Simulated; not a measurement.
BeSbH3O at 2 levels of theory: results, times and hardware

BeSbH3O has 6 atoms, and is taken here as neutral and with spin multiplicity 1. A run at the r²SCAN-D4/def2-SVP level (64 basis functions) finished in 1.3 s, on 2 threads of an Arm Neoverse V1. Every run below took under ten seconds.

Neighbour distances include: Sb–O 1.74 Å, Be–Sb 2.52 Å, Be–O 1.62 Å, Sb–H 1.76 Å. Single points, run with an electronic-structure code. Each one ran with 2 threads of an Arm Neoverse V1.

Method     Basis                    Energy (hartree)  Wall time  Notes
r²SCAN-D4  def2-SVP (64 functions)  −331.88550        1.3 s      no search from other starts; core potential
HF         STO-3G (40 functions)    −6341.30605       0.28 s

No cost ratio is given, since the runs differ in settings.

The r²SCAN-D4/def2-SVP run was launched with:
    dft run input.yaml --threads 2 --pin off --max-ram 4350MiB --events-out events.jsonl --progress --plain --runs-dir runs

Each time is the wall time of a single run on a host shared with other jobs, which makes it rough. The program was a development build of December 2026, and later builds may differ in speed. Unless noted, its times include a search for a lower state from other starts. Results belong to these settings; their convergence is not shown here.
